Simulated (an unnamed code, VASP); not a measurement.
# Timings for SrMnSn: PBE and r²SCAN

The system is a crystal of composition SrMnSn. A run at the r²SCAN level (6 atoms, 4×4×4 k mesh) needed 1.7 min in the unnamed code, on 1 thread of an Arm Neoverse V1.

Cell: 6 atoms, space group P4/nmm, edges of 4.650, 4.650 and 7.740 Å, angles of 90°, 27.89 Å³ per atom. Single point with forces, stress and populations, computed with the unnamed code. Settings: plane waves to 500 eV with PAW; a 4×4×4 k mesh; spin-polarised. r²SCAN took 1.7 min on 1 thread of an Arm Neoverse V1. Result: no gap, pressure 1.0 GPa, largest force 0.126 eV/Å, net moment 9.29 μB.

Another cell: 6 atoms, space group P4/nmm, edges of 4.633, 4.633 and 7.712 Å, angles of 90°, 27.59 Å³ per atom. Single point with forces, stress and populations, run with VASP 6.6.1. Settings: plane waves to 500 eV with PAW (Mn_pv, Sn_d, Sr_sv); a 5×5×3 k mesh; noncollinear spin; PBE+U+SOC (U = 3.24 eV on Mn). Result: pressure 2.8 GPa, largest force 0.325 eV/Å.

The r²SCAN run was launched with `dft run input.yaml --threads 1 --pin off --max-ram 2560MiB --backend cpu --events-out ev --progress --plain --runs-dir out`.

Times are wall-clock times, each measured once on a shared host, where other jobs can slow it. The times of the unnamed code are those of a development build of December 2026. Some runs may not have reached the lowest state. Results belong to these settings; their convergence is not shown here.
